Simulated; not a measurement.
# What PBE and CCSD(T) cost for K3I2

K3I2 has 5 atoms, and is taken here with a charge of +1 and with spin multiplicity 1. A run at the CCSD(T)/def2-SVP level (124 basis functions) needed 30 s, on 4 threads of an Intel Xeon at 2.5 GHz, building on an earlier run. Every run below took under a minute.

Neighbour distances: K–I 3.19 to 3.30 Å. Single points, run with an electronic-structure code. Settings: no search from other starts. Hardware for each run: 4 threads of an Intel Xeon at 2.5 GHz.

| Method | Basis | Energy (hartree) | Correlation energy (hartree) | HOMO–LUMO gap (eV) | Wall time | Notes |
| --- | --- | --- | --- | --- | --- | --- |
| PBE-D4 | def2-TZVP (199 functions) | −2394.59450 | – | 3.50 | 6.0 s | core potential; started from an earlier run; also forces |
| r²SCAN-D4 | def2-TZVP (199 functions) | −2395.41010 | – | 4.56 | 8.0 s | core potential; started from an earlier run |
| HF | STO-3G (93 functions) | −15480.88585 | – | 9.18 | 2.3 s |  |
| B3LYP-D4 | def2-TZVP (199 functions) | −2395.51885 | – | 4.55 | 11 s | core potential; started from an earlier run |
| HSE06-D4 | def2-TZVP (199 functions) | −2394.77221 | – | 4.43 | 11 s | core potential; started from an earlier run |
| PBE0-D4 | def2-TZVP (199 functions) | −2394.80016 | – | 5.11 | 9.1 s | core potential; started from an earlier run |
| B2PLYP | def2-TZVP (199 functions) | −2394.50336 | – | – | 15 s | 23 frozen orbitals; core potential; started from an earlier run |
| MP2 | def2-TZVP (199 functions) | −2392.39611 | −1.47288 | – | 8.6 s | 23 frozen orbitals; core potential; started from an earlier run |
| CCSD(T) | def2-SVP (124 functions) | −2391.09314 | −0.41009 | – | 30 s | 23 frozen orbitals; core potential; started from an earlier run |

No ratio to PBE-D4/def2-TZVP is drawn for the higher levels, since the runs differ in settings.

The CCSD(T)/def2-SVP run was launched with `dft run in.yaml --threads 4 --pin off --events-out ev --progress --plain --max-ram 4787MiB`.

Times are wall-clock times, each measured once on a host shared with other jobs, which makes it rough. The program was a development build of December 2026, and later builds may differ in speed. The results hold for the settings shown, and need not be converged.
